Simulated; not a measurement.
# How long does HSE06 take for In15CO24?

The system is a supercell of composition In15CO24 with a charge of +1 per cell. A run at the HSE06 level (40 atoms, 1×1×1 shifted k mesh) finished in 48 s, on 8 threads of an Arm Neoverse V2, building on an earlier run.

Cell: 40 atoms, edges of 8.910 Å, angles of 109.5°, 13.61 Å³ per atom. Single points with forces, computed with an electronic-structure code. Settings: a 1×1×1 shifted k mesh; no spin polarisation. Each one ran with 8 threads of an Arm Neoverse V2.
- LDA (plane waves to 420 eV with PAW (an earlier set)): 4.4 s; gap 2.84 eV, largest force 0.504 eV/Å
- PBE (plane waves to 550 eV with PAW (an earlier set)): 6.7 s; gap 2.96 eV, largest force 0.038 eV/Å
- r²SCAN (plane waves to 500 eV with PAW (an earlier set)): 8.6 s; gap 3.45 eV, largest force 0.391 eV/Å
- HSE06 (plane waves to 420 eV with PAW (an earlier set); started from an earlier run; also populations and analysis of states): 48 s; gap 4.46 eV, largest force 0.837 eV/Å

No ratio to PBE is drawn for r²SCAN or HSE06, since the runs differ in settings. The gap is 1.62 eV wider with HSE06 than with LDA.

The HSE06 run was launched with `dft run input.yaml --threads 8 --pin off --max-ram 18841MiB --backend cpu --events-out ev --progress --plain --runs-dir out`.

Times are wall-clock times, each measured once on a host shared with other jobs, which makes it rough. The program was a development build of December 2026, and later builds may differ in speed. Gaps lie between the cell's highest filled and lowest empty level on the k mesh. The 1×1×1 mesh is coarse, and a denser one would cost more. Results belong to these settings; their convergence is not shown here.
